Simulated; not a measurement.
# How long does MP2 take for C6H5F3OTi?

C6H5F3OTi has 16 atoms, and is taken here as neutral and with spin multiplicity 1. A run at the MP2/def2-SVP level (196 basis functions) took 5.5 s, on 4 threads of an Arm Neoverse V1, building on an earlier run. Every run below took under a minute.

Neighbour distances include: Ti–F 1.76 Å, Ti–O 1.78 Å, C–O 1.36 Å, C–C 1.40 to 1.41 Å. Single points, computed with an electronic-structure code. Settings: no search from other starts. Hardware for each run: 4 threads of an Arm Neoverse V1.
- LDA (def2-TZVP, 385 functions; started from an earlier run): 4.6 s; energy −1449.84909 hartree, HOMO–LUMO gap 2.64 eV
- PBE-D4 (def2-TZVP, 385 functions; started from an earlier run): 8.5 s; energy −1455.56680 hartree, HOMO–LUMO gap 2.70 eV
- r²SCAN-D4 (def2-TZVP, 385 functions; started from an earlier run): 15 s; energy −1456.10690 hartree, HOMO–LUMO gap 2.88 eV
- HF (STO-3G, 73 functions): 0.60 s; energy −1435.50790 hartree, HOMO–LUMO gap 13.65 eV
- PBE0-D4 (def2-TZVP, 385 functions; started from an earlier run): 16 s; energy −1455.56883 hartree, HOMO–LUMO gap 4.49 eV
- MP2 (def2-SVP, 196 functions; 15 frozen orbitals; started from an earlier run): 5.5 s; energy −1453.20645 hartree, correlation energy −1.83802 hartree

No ratio to PBE-D4/def2-TZVP is drawn for r²SCAN-D4/def2-TZVP, PBE0-D4/def2-TZVP or MP2/def2-SVP, because of different settings or a start from an earlier run.

The MP2/def2-SVP run was launched with `dft run in.yaml --threads 4 --pin off --events-out ev --progress --plain --max-ram 6963MiB`.

Each time is the wall time of a single run on a shared host, where other jobs can slow it. The times of the program are those of a development build of December 2026. Results belong to these settings; their convergence is not shown here.
